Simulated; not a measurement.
# SnSi2H2Cl: results and run times by method

SnSi2H2Cl (SMILES [SiH][SnH]=[Si+]Cl) has 6 atoms, and is taken here with a charge of +1 and with spin multiplicity 1. A run at the r²SCAN-D4/def2-SVP level (90 basis functions) needed 3.6 s, on 1 thread of an Arm Neoverse V2. Every run below took under ten seconds.

Neighbour distances: Sn–Si 2.67 to 2.77 Å, Si–Cl 1.99 Å, Sn–H 2.01 Å, Si–H 1.52 Å. Single points, computed with an electronic-structure code. Each run used 1 thread of an Arm Neoverse V2.
- r²SCAN-D4 (def2-SVP, 90 functions; no search from other starts; core potential): 3.6 s; energy −1254.01221 hartree, HOMO–LUMO gap 1.37 eV
- HF (STO-3G, 56 functions): 1.0 s; energy −6989.99045 hartree

No cost ratio is given, since the runs differ in settings.

The r²SCAN-D4/def2-SVP run was launched with `dft run input.yaml --threads 1 --pin off --max-ram 2610MiB --events-out events.jsonl --progress --plain --runs-dir runs`.

Each time is the wall time of a single run on a host shared with other jobs, which makes it rough. The times of the program are those of a development build of December 2026. Unless noted, its times include a search for a lower state from other starts. Results belong to these settings; their convergence is not shown here.
